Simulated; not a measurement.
# How long does HSE06 take for W24PSe47?

The system is a supercell of composition W24PSe47 with a charge of −1 per cell. A run at the HSE06 level (72 atoms, 1×1×1 shifted k mesh) finished in 58 s, on one NVIDIA H100 GPU and 4 threads of an AMD EPYC 7R13 (Zen 3), building on an earlier run.

Cell: 72 atoms, edges of 11.258, 11.258 and 12.826 Å, angles of 90°, 90° and 120°, 19.55 Å³ per atom. Single points with forces, computed with an electronic-structure code. Settings: no spin polarisation. Hardware for each run: one NVIDIA H100 GPU and 4 threads of an AMD EPYC 7R13 (Zen 3).

| Method | Basis | k mesh | Gap (eV) | Largest force (eV/Å) | Wall time | Notes |
| --- | --- | --- | --- | --- | --- | --- |
| PBE | PAW (an earlier set), 420 eV | 2×2×2 shifted | 1.14 | 0.056 | 22 s | started from an earlier run; also populations and analysis of states |
| r²SCAN | PAW (an earlier set), 500 eV | 2×2×2 shifted | 1.27 | 0.355 | 16 s |  |
| HSE06 | PAW (an earlier set), 420 eV | 1×1×1 shifted | 2.16 | 0.570 | 58 s | started from an earlier run; also populations and analysis of states |

No ratio to PBE is drawn for r²SCAN or HSE06, since the runs differ in settings.

Each time is the wall time of a single run on a host shared with other jobs, which makes it rough. Other jobs may have used the GPU too. The times of the program are those of a development build of December 2026. Gaps lie between the cell's highest filled and lowest empty level on the k mesh. Results belong to these settings; their convergence is not shown here.
